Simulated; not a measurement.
# Al48O71F at 2 levels of theory: results, times and hardware

The system is a supercell of composition Al48O71F with a charge of +1 per cell. A run at the HSE06 level (120 atoms, 1×1×1 shifted k mesh) needed 22 s, on one NVIDIA GB200 GPU and 8 threads of an Arm Neoverse V2.

Cell: 120 atoms, edges of 9.548, 9.548 and 13.014 Å, angles of 90°, 90° and 120°, 8.56 Å³ per atom. Single point with forces, populations and analysis of states, computed with an electronic-structure code. Settings: plane waves to 420 eV with PAW; a 1×1×1 shifted k mesh; no spin polarisation; symmetry off. HSE06 took 22 s on one NVIDIA GB200 GPU and 8 threads of an Arm Neoverse V2. Result: gap 8.96 eV, largest force 0.089 eV/Å.

Starting cell: 120 atoms, edges of 9.548, 9.548 and 13.014 Å, angles of 90°, 90° and 120°, 8.56 Å³ per atom. Its atoms' positions may differ from those above. Relaxation of the atoms, computed with an electronic-structure code. Further output: populations. Settings: plane waves to 420 eV with PAW; a 1×1×1 shifted k mesh; no spin polarisation; symmetry off. PBEsol took 5.8 s on one NVIDIA GB200 GPU and 8 threads of an Arm Neoverse V2. Result: gap 6.94 eV.

The HSE06 run was launched with `dft run in.yaml --threads 8 --pin off --max-ram 118750MiB --runs-dir r --events-out ev --progress --plain --backend cuda --devices 0, --max-vram 170GiB`.

Each time is the wall time of a single run on a host shared with other jobs, which makes it rough. Other jobs may have used the GPU too. The times of the program are those of a development build of December 2026. Gaps lie between the cell's highest filled and lowest empty level on the k mesh. The 1×1×1 mesh is coarse, and a denser one would cost more. Results belong to these settings; their convergence is not shown here.
